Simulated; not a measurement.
# B5P5 at 3 levels of theory: results, times and hardware

B5P5 has 10 atoms, and is taken here with a charge of +1 and with spin multiplicity 2. A run at the PBE0-D4/def2-TZVP level (340 basis functions) took 53 s, on 4 threads of an Arm Neoverse V2. Every run below took under a minute.

Neighbour distances: P–P 2.40 Å, B–P 1.75 to 1.93 Å, B–B 1.63 to 2.04 Å. Single points, run with an electronic-structure code. Settings: def2-TZVP (340 functions); unrestricted; no search from other starts. Each run used 4 threads of an Arm Neoverse V2.

| Method | Energy (hartree) | Wall time | Notes |
| --- | --- | --- | --- |
| PBE-D4 | −1829.86529 | 13 s | started from an earlier run |
| r²SCAN-D4 | −1830.60063 | 32 s | started from an earlier run |
| PBE0-D4 | −1829.99532 | 53 s |  |

No ratio to PBE-D4 is drawn for r²SCAN-D4 or PBE0-D4, because of different settings or a start from an earlier run.

The PBE0-D4 run was launched with `dft run in.yaml --threads 4 --pin off --events-out ev --progress --plain --max-ram 6963MiB`.

Times are wall-clock times, each measured once on a shared host, where other jobs can slow it. The times of the program are those of a development build of December 2026. The results hold for the settings shown, and need not be converged.
